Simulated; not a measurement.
CHBSi: results and run times by method

CHBSi has 4 atoms, and is taken here with a charge of +1 and with spin multiplicity 2. A run at the CCSD(T)/def2-QZVPP level (214 basis functions) took 2.1 min, on 4 threads of an Arm Neoverse N1.

Neighbour distances: Si–C 1.74 Å, B–Si 2.02 Å, B–C 1.47 Å, C–H 1.08 Å. Single points, computed with an electronic-structure code. Settings: unrestricted.

Method    Basis                       Energy (hartree)  Correlation energy (hartree)  Wall time  Hardware                                            Notes
BLYP      cc-pVDZ (51 functions)      −352.55271        –                             1.9 s      1 thread, Arm Neoverse V2
PBE       cc-pVDZ (51 functions)      −352.33341        –                             2.0 s      1 thread, Arm Neoverse V2
r²SCAN    cc-pVDZ (51 functions)      −352.50144        –                             5.5 s      1 thread, Arm Neoverse V2
HF        cc-pVDZ (51 functions)      −351.62630        –                             0.96 s     1 thread, Arm Neoverse V2
B3LYP     cc-pVDZ (51 functions)      −352.58892        –                             1.8 s      1 thread, Arm Neoverse V2
PBE0      cc-pVDZ (51 functions)      −352.36234        –                             2.0 s      1 thread, Arm Neoverse V2
ωB97M-V   cc-pVDZ (51 functions)      −352.52951        –                             8.0 s      1 thread, Arm Neoverse V2
B2PLYP    cc-pVDZ (51 functions)      −352.37521        –                             4.0 s      1 thread, Arm Neoverse V2                           7 frozen orbitals
RPA@PBE   cc-pVDZ (51 functions)      −352.04603        −0.45259                      3.1 s      1 thread, Arm Neoverse V2                           7 frozen orbitals
CCSD(T)   cc-pVDZ (51 functions)      −351.91685        −0.29056                      8.0 s      1 thread, Arm Neoverse V2                           7 frozen orbitals
CCSD(T)   def2-TZVPP (118 functions)  −351.99183        −0.34048                      18 s       1 × NVIDIA H100 + 2 threads, AMD EPYC 7R13 (Zen 3)  7 frozen orbitals
CCSD(T)   def2-QZVPP (214 functions)  −352.01922        −0.35706                      2.1 min    4 threads, Arm Neoverse N1                          7 frozen orbitals
CCSDT(Q)  cc-pVDZ (51 functions)      −351.92107        −0.29477                      46 s       1 thread, Arm Neoverse V2                           7 frozen orbitals

No ratio to PBE/cc-pVDZ is drawn for the higher levels, because of different hardware or settings or searches for a lower state. ⟨S²⟩ of the unrestricted determinant reaches 1.03, against 0.75 for a pure spin state. CCSDT(Q)/cc-pVDZ lies 4.22 millihartree below CCSD(T)/cc-pVDZ. The T1 diagnostic reaches 0.067, so coupled cluster is less dependable here than usual.

The CCSD(T)/def2-QZVPP run was launched with:
    dft run in.yaml --threads 4 --pin off --events-out ev --progress --plain --max-ram 9574MiB

Each time is the wall time of a single run on a shared host, where other jobs can slow it. Other jobs may have used the GPU too. The times of the program are those of a development build of December 2026. Unless noted, its times include a search for a lower state from other starts. Results belong to these settings; their convergence is not shown here.
